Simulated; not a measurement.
# Timings for Li3YBi2: PBE, r²SCAN and more

The system is a crystal of composition Li3YBi2. A run at the r²SCAN level (6 atoms, 6×6×4 k mesh) needed 16 s, on 1 thread of an Arm Neoverse V1. Every run below took under five minutes.

Cell: 6 atoms, space group P-3m1, edges of 4.638, 4.638 and 7.324 Å, angles of 90°, 90° and 120°, 22.74 Å³ per atom. Single points with forces and stress, computed with an electronic-structure code. Settings: no spin polarisation.

| Method | Basis | k mesh | Gap (eV) | Pressure (GPa) | Largest force (eV/Å) | Wall time | Hardware | Notes |
| --- | --- | --- | --- | --- | --- | --- | --- | --- |
| PBE | PAW, 420 eV | 7×7×4 | none | 0.2 | 0.015 | 3.7 s | 2 threads, Arm Neoverse V2 | also fields on a grid |
| PBEsol | PAW, 420 eV | 8×8×4 | none | −1.4 | 0.104 | 2.2 s | 4 threads, Arm Neoverse V2 |  |
| r²SCAN | PAW, 500 eV | 6×6×4 | none | −0.1 | 0.008 | 16 s | 1 thread, Arm Neoverse V1 |  |

No ratio to PBE is drawn for r²SCAN, since the runs differ in hardware and settings.

The starting cell is the same as above. Relaxation of cell and atoms, run with an electronic-structure code. Settings: plane waves to 500 eV with PAW; a 12×12×6 k mesh; no spin polarisation. r²SCAN took 4.7 min on 1 thread of an Arm Neoverse V1. Result: relaxed volume 22.69 Å³/atom, no gap.

The r²SCAN (single point) run was launched with `dft run input.yaml --threads 1 --pin off --max-ram 2560MiB --backend cpu --events-out ev --progress --plain --runs-dir out`.

Times are wall-clock times, each measured once on a shared host, where other jobs can slow it. The times of the program are those of a development build of December 2026. Results belong to these settings; their convergence is not shown here.
